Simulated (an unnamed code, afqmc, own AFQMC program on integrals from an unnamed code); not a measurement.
# How long does CCSDT(Q) take for SiH3Br?

SiH3Br has 5 atoms, and is taken here as neutral and with spin multiplicity 1. A run at the CCSDT(Q)/cc-pVDZ level (60 basis functions) took 57 s in the unnamed code, on 1 thread of an Arm Neoverse V2.

Neighbour distances: Br–H 1.48 Å, Si–H 1.53 Å. No bond of normal length joins HBr and SiH2, which come within 1.81 Å. The geometry need not be a minimum. Single points, computed with the unnamed code.

| Method | Basis | Energy (hartree) | Correlation energy (hartree) | Wall time | Hardware | Notes |
| --- | --- | --- | --- | --- | --- | --- |
| LDA | cc-pVDZ (60 functions) | −2860.57072 | – | 1.1 s | 1 thread, Arm Neoverse V2 | unrestricted |
| PBE | cc-pVDZ (60 functions) | −2864.78842 | – | 2.4 s | 1 thread, Arm Neoverse V2 | unrestricted |
| r²SCAN | cc-pVDZ (60 functions) | −2865.28242 | – | 22 s | 1 thread, Arm Neoverse V2 | unrestricted |
| HF | cc-pVDZ (60 functions) | −2862.96946 | – | 1.8 s | 1 thread, Arm Neoverse V2 | unrestricted |
| B3LYP | cc-pVDZ (60 functions) | −2865.38359 | – | 3.5 s | 1 thread, Arm Neoverse V2 | unrestricted |
| PBE0 | cc-pVDZ (60 functions) | −2864.90438 | – | 5.5 s | 1 thread, Arm Neoverse V2 | unrestricted |
| ωB97M-V | cc-pVDZ (60 functions) | −2865.14767 | – | 14 s | 1 thread, Arm Neoverse V2 | unrestricted |
| B2PLYP | cc-pVDZ (60 functions) | −2864.75910 | – | 5.5 s | 1 thread, Arm Neoverse V2 | 19 frozen orbitals; unrestricted |
| MP2 | def2-SVP (65 functions) | −2862.81557 | −0.23186 | 0.63 s | 1 thread, Arm Neoverse V2 | 19 frozen orbitals |
| RPA@PBE | cc-pVDZ (60 functions) | −2863.36434 | −0.42503 | 4.0 s | 1 thread, Arm Neoverse V2 | 19 frozen orbitals; unrestricted |
| SC-NEVPT2(2,2) | cc-pVDZ (60 functions) | −2863.19358 | – | 3.2 s | 1 thread, Arm Neoverse V2 | frozen core |
| CCSD | cc-pVDZ (60 functions) | −2863.22923 | −0.25977 | 7.0 s | 1 thread, Arm Neoverse V2 | 19 frozen orbitals; unrestricted |
| CCSD(T) | cc-pVDZ (60 functions) | −2863.23613 | −0.26667 | 6.5 s | 1 thread, Arm Neoverse V2 | 19 frozen orbitals; unrestricted |
| CCSD(T) | cc-pVTZ (119 functions) | −2863.40607 | −0.34544 | 11 s | 1 × NVIDIA H100 + 2 threads, AMD EPYC 7R13 (Zen 3) | 19 frozen orbitals; unrestricted |
| CCSDT(Q) | cc-pVDZ (60 functions) | −2863.23878 | −0.26931 | 57 s | 1 thread, Arm Neoverse V2 | 19 frozen orbitals; unrestricted |

No ratio to PBE/cc-pVDZ is drawn for the higher levels, because of different hardware or settings or searches for a lower state. ⟨S²⟩ of the unrestricted determinant reaches 0.55, against 0.00 for a pure spin state. CCSDT(Q)/cc-pVDZ lies 2.65 millihartree below CCSD(T)/cc-pVDZ. The T1 diagnostic reaches 0.087, so coupled cluster is less dependable here than usual.

Another geometry was used too. Neighbour distances: Br–H 1.67 Å, Si–H 1.53 to 1.62 Å. The geometry need not be a minimum. Single point, run with afqmc (an in-house AFQMC program). Settings: cc-pVTZ (119 functions); unrestricted; 14 correlated electrons; integrals made beforehand; AFQMC/HF (phaseless, with the HF trial state; statistical error 1.07 millihartree) on one NVIDIA H100 GPU and 2 threads of an AMD EPYC 7R13 (Zen 3). Result: energy −2863.40727 hartree.

The CCSDT(Q)/cc-pVDZ run was launched with `dft run in.yaml --threads 1 --pin off --events-out ev --progress --plain --max-ram 2393MiB`.

Times are wall-clock times, each measured once on a host shared with other jobs, which makes it rough. Other jobs may have used the GPU too. The unnamed code was a development build of December 2026, and later builds may differ in speed. Unless noted, its times include a search for a lower state from other starts. The results hold for the settings shown, and need not be converged.
